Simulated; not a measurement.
# AlB2NH6: results and run times by method

AlB2NH6 has 10 atoms, and is taken here with a charge of +1 and with spin multiplicity 2. A run at the r²SCAN50-D3(BJ)/def2-SVPD level (132 basis functions) needed 10 s, on 2 threads of an Arm Neoverse V2. Every run below took under a minute.

Neighbour distances include: Al–N 1.77 Å, Al–B 2.23 to 2.31 Å, B–B 1.46 Å, Al–H 1.58 Å. Single points, run with an electronic-structure code. Settings: unrestricted. Hardware for each run: 2 threads of an Arm Neoverse V2.
- r²SCAN (def2-TZVP, 166 functions; also forces): 22 s; energy −350.09580 hartree
- r²SCAN0 (def2-mTZVP, 97 functions; also forces): 10 s; energy −350.05052 hartree
- r²SCAN50-D3(BJ) (def2-SVPD, 132 functions): 10 s; energy −349.86416 hartree

No ratio to r²SCAN/def2-TZVP is drawn for r²SCAN0/def2-mTZVP or r²SCAN50-D3(BJ)/def2-SVPD, since the runs differ in settings.

The r²SCAN50-D3(BJ)/def2-SVPD run was launched with `dft run in.yaml --threads 2 --pin off --events-out ev --progress --plain --max-ram 4352MiB`.

Each time is the wall time of a single run on a shared host, where other jobs can slow it. The times of the program are those of a development build of December 2026. Unless noted, its times include a search for a lower state from other starts. Results belong to these settings; their convergence is not shown here.
